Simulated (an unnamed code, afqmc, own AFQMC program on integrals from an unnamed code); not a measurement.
# The cost of calculations on WN3H5O

WN3H5O (SMILES [NH]=[W](=[NH])([NH2])[OH]) has 10 atoms, and is taken here as neutral and with spin multiplicity 1. A run at the CCSD(T)/def2-TZVPP level (250 basis functions) finished in 8.8 min in the unnamed code, on 4 threads of an Arm Neoverse N1.

Neighbour distances: W–O 1.91 Å, W–N 1.75 to 1.95 Å, O–H 0.96 Å, N–H 1.01 Å. Single points, run with the unnamed code. Settings: core potential. Each one ran with 4 threads of an Arm Neoverse N1.

| Method | Basis | Energy (hartree) | Correlation energy (hartree) | HOMO–LUMO gap (eV) | Dipole (D) | Wall time | Notes |
| --- | --- | --- | --- | --- | --- | --- | --- |
| LDA | def2-TZVPP (250 functions) | −307.85417 | – | 4.76 | – | 2.1 s |  |
| BLYP-D4 | def2-TZVPP (250 functions) | −309.79262 | – | 4.72 | – | 4.1 s |  |
| B97M-V | def2-TZVPP (250 functions) | −309.77718 | – | 5.29 | – | 18 s |  |
| r²SCAN-D4 | def2-TZVPP (250 functions) | −309.75043 | – | 5.18 | 1.69 | 8.5 s | also forces |
| HSE06-D4 | def2-TZVPP (250 functions) | −309.53790 | – | 6.13 | – | 6.0 s |  |
| PBE0-D4 | def2-TZVPP (250 functions) | −309.55030 | – | 6.91 | – | 5.5 s |  |
| r²SCANh-D4 | def2-TZVPP (250 functions) | −309.70374 | – | 5.99 | – | 9.0 s |  |
| PBE-QIDH | def2-TZVPP (250 functions) | −309.41308 | – | – | – | 11 s | 4 frozen orbitals |
| MP2 | def2-QZVPP (459 functions) | −309.24072 | −1.51966 | – | – | 34 s | 4 frozen orbitals |
| RPA@PBE | def2-TZVPP (250 functions) | −309.65695 | −2.02701 | – | – | 13 s | 4 frozen orbitals |
| CCSD(T) | def2-TZVPP (250 functions) | −309.13436 | −1.42598 | – | – | 8.8 min | 4 frozen orbitals |

On like hardware and at like settings, PBE-QIDH/def2-TZVPP took about 5.3 times as long as LDA/def2-TZVPP, RPA@PBE/def2-TZVPP about 6.3 times and CCSD(T)/def2-TZVPP about 260 times. No ratio to LDA/def2-TZVPP is drawn for r²SCAN-D4/def2-TZVPP or MP2/def2-QZVPP, since the runs differ in settings.

Another geometry was used too. Neighbour distances: W–O 1.92 Å, W–N 1.75 to 1.95 Å, O–H 0.96 Å, N–H 1.01 to 1.02 Å. Single points, run with the unnamed code. Settings: core potential. Each run used one NVIDIA H100 GPU and 1 thread of an AMD EPYC 7R13 (Zen 3).

| Method | Basis | Energy (hartree) | Correlation energy (hartree) | Wall time | Notes |
| --- | --- | --- | --- | --- | --- |
| PBE | def2-TZVP (194 functions) | −309.60192 | – | 4.4 s | unrestricted |
| r²SCAN | def2-TZVP (194 functions) | −309.73781 | – | 4.8 s | unrestricted |
| PBE0 | def2-TZVP (194 functions) | −309.53204 | – | 3.3 s | unrestricted |
| B2PLYP | def2-TZVP (194 functions) | −309.45102 | – | 3.9 s | 8 frozen orbitals; unrestricted |
| CCSD(T) | def2-TZVPP (250 functions) | −308.89646 | −1.18939 | 7.0 s | 8 frozen orbitals |

No ratio to PBE/def2-TZVP is drawn for the higher levels, because of different settings or searches for a lower state.

The geometry is the same as just above. Single point, computed with afqmc (an in-house AFQMC program). Settings: def2-SVP (113 functions); 32 correlated electrons; integrals made beforehand. AFQMC/CISD (phaseless, with the CISD trial state; statistical error 0.77 millihartree) result: energy −308.35227 hartree.

The CCSD(T)/def2-TZVPP (CPU) run was launched with `dft run in.yaml --threads 4 --pin off --events-out ev --progress --plain --max-ram 10444MiB`.

Times are wall-clock times, each measured once on a host shared with other jobs, which makes it rough. Other jobs may have used the GPU too. The times of the unnamed code are those of a development build of December 2026. Unless noted, its times include a search for a lower state from other starts. The results hold for the settings shown, and need not be converged.
